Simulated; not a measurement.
Timings for C6H8CuN3: PBE and PBE0

C6H8CuN3 has 18 atoms, and is taken here with a charge of +1 and with spin multiplicity 2. A run at the PBE0-D4/def2-TZVP level (372 basis functions) took 18 s, on one NVIDIA H100 GPU and 2 threads of an AMD EPYC 7R13 (Zen 3).

Neighbour distances: Cu–C 1.86 to 1.90 Å, C–N 1.18 to 1.45 Å, C–C 1.37 Å, C–H 1.09 to 1.11 Å. Single points, computed with an electronic-structure code. Settings: def2-TZVP (372 functions); unrestricted; no search from other starts. Each one ran with one NVIDIA H100 GPU and 2 threads of an AMD EPYC 7R13 (Zen 3).

Method   Energy (hartree)  Wall time  Notes
PBE-D4   −2037.38270       14 s       started from an earlier run
PBE0-D4  −2037.38032       18 s

No ratio is drawn from the two times, since the runs differ in settings.

The PBE0-D4 run was launched with:
    dft run in.yaml --threads 2 --pin off --events-out ev --progress --plain --max-ram 32768MiB --backend cuda --devices 0, --max-vram 18GiB

Times are wall-clock times, each measured once on a shared host, where other jobs can slow it. Other jobs may have used the GPU too. The program was a development build of December 2026, and later builds may differ in speed. The results hold for the settings shown, and need not be converged.
